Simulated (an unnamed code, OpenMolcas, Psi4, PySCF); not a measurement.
# What PBE and full CI cost for MgH

MgH has 2 atoms, and is taken here as neutral and with spin multiplicity 2. A run at the full CI/cc-pVQZ level (89 basis functions) took 3.2 s in the unnamed code, on 1 thread of an AMD EPYC 9B45 (Zen 5).

Neighbour distances: Mg–H 1.74 Å. Single points, computed with the unnamed code. Each one ran with 1 thread of an AMD EPYC 9B45 (Zen 5).

| Method | Basis | Energy (hartree) | Correlation energy (hartree) | Wall time | Notes |
| --- | --- | --- | --- | --- | --- |
| BLYP | cc-pVQZ (89 functions) | −200.63523 | – | 0.54 s | unrestricted |
| PBE | cc-pVQZ (89 functions) | −200.50156 | – | 0.45 s | unrestricted |
| r²SCAN | cc-pVQZ (89 functions) | −200.60079 | – | 0.87 s | unrestricted |
| HF | cc-pVQZ (89 functions) | −200.15752 | – | 0.18 s | unrestricted |
| B3LYP | cc-pVQZ (89 functions) | −200.65451 | – | 0.48 s | unrestricted |
| PBE0 | cc-pVQZ (89 functions) | −200.52140 | – | 0.48 s | unrestricted |
| ωB97M-V | cc-pVQZ (89 functions) | −200.60799 | – | 1.6 s | unrestricted |
| B2PLYP | cc-pVQZ (89 functions) | −200.51332 | – | 0.69 s | 5 frozen orbitals; unrestricted |
| MP2 | aug-cc-pVDZ (36 functions) | −200.17669 | −0.02720 | 0.15 s | 5 frozen orbitals; unrestricted; also forces |
| RPA@PBE | cc-pVQZ (89 functions) | −200.24949 | −0.10169 | 0.72 s | 5 frozen orbitals; unrestricted |
| FIC-NEVPT4(SD)(3,3) | 6-31G* (21 functions) | −200.16817 | – | 0.39 s | frozen core; restricted open-shell |
| CCSD(T) | cc-pVQZ (89 functions) | −200.19992 | −0.04240 | 1.2 s | 5 frozen orbitals; unrestricted |
| CCSDT | cc-pVQZ (89 functions) | −200.20014 | −0.04261 | 12 s | 5 frozen orbitals; unrestricted |
| CCSDTQ | 6-31G* (21 functions) | −200.16426 | −0.02944 | 21 s | 5 frozen orbitals; restricted open-shell; density fitting; also forces |
| full CI | cc-pVQZ (89 functions) | −200.20010 | – | 3.2 s | 5 frozen orbitals; restricted open-shell |

No ratio to PBE/cc-pVQZ is drawn for the higher levels, because of different settings or searches for a lower state. CCSDT/cc-pVQZ lies 0.22 millihartree below CCSD(T)/cc-pVQZ. The T1 diagnostic reaches 0.046, so coupled cluster is less dependable here than usual.

Neighbour distances: Mg–H 1.74 Å. Single points, computed with Psi4 1.11. Settings: cc-pVTZ (48 functions); unrestricted. Each run used 1 thread of an Intel Xeon at 2.5 GHz (Skylake/Cascade Lake).

| Method | Energy (hartree) | Correlation energy (hartree) | Dipole (D) | Notes |
| --- | --- | --- | --- | --- |
| PBE | −200.49961 | – | 1.11 | also forces |
| r²SCAN | −200.59905 | – | 1.30 |  |
| HF | −200.15606 | – | 1.43 | also forces |
| ωB97M-V | −200.60634 | – | 1.48 |  |
| DSD-PBEP86 | −200.37046 | – | – | 1 frozen orbital; density fitting for correlation |
| MP2 | −200.20514 | −0.04908 | – | 1 frozen orbital |
| MP3 | −200.21217 | −0.05611 | – | 1 frozen orbital |
| CCSD(T) | −200.21698 | −0.06092 | – | 1 frozen orbital |

MP2 gives 81 % of the correlation energy of CCSD(T).

The geometry is the same as just above. Single points, run with PySCF 2.14.0. Settings: ccECP-cc-pVTZ (43 functions); unrestricted; core potential. Each run used 1 thread of an Arm Neoverse V1.

| Method | Energy (hartree) | Correlation energy (hartree) | Dipole (D) |
| --- | --- | --- | --- |
| PBE | −1.37617 | – | 1.29 |
| r²SCAN | −1.37848 | – | 1.23 |
| B3LYP | −1.38610 | – | 1.39 |
| B2PLYP | −1.36997 | – | – |
| MP2 | −1.36120 | −0.03065 | – |
| CISD | −1.37137 | −0.04082 | – |
| CCSD(T) | −1.37185 | −0.04130 | – |
| CCSDT | −1.37206 | −0.04151 | – |

The geometry is the same as just above. Single points, run with OpenMolcas 26.06. Settings: cc-pVTZ (48 functions). Each run used 1 thread of an Arm Neoverse V2.

| Method | Energy (hartree) | Dipole (D) | Notes |
| --- | --- | --- | --- |
| PBE | −200.49961 | 1.11 | unrestricted; also forces |
| r²SCAN | −200.59905 | 1.30 | unrestricted; also forces |
| HF | −200.15606 | 1.43 | unrestricted; also forces |
| PBE0 | −200.51969 | 1.22 | unrestricted; also forces |
| CCSD(T) | −200.21696 | – | 1 frozen orbital; restricted open-shell |

The full CI/cc-pVQZ run was launched with `dft run in.yaml --threads 1 --pin off --events-out ev --progress --plain --max-ram 2393MiB`.

Times are wall-clock times, each measured once on a shared host, where other jobs can slow it. The unnamed code was a development build of December 2026, and later builds may differ in speed. Unless noted, its times include a search for a lower state from other starts. Results belong to these settings; their convergence is not shown here.
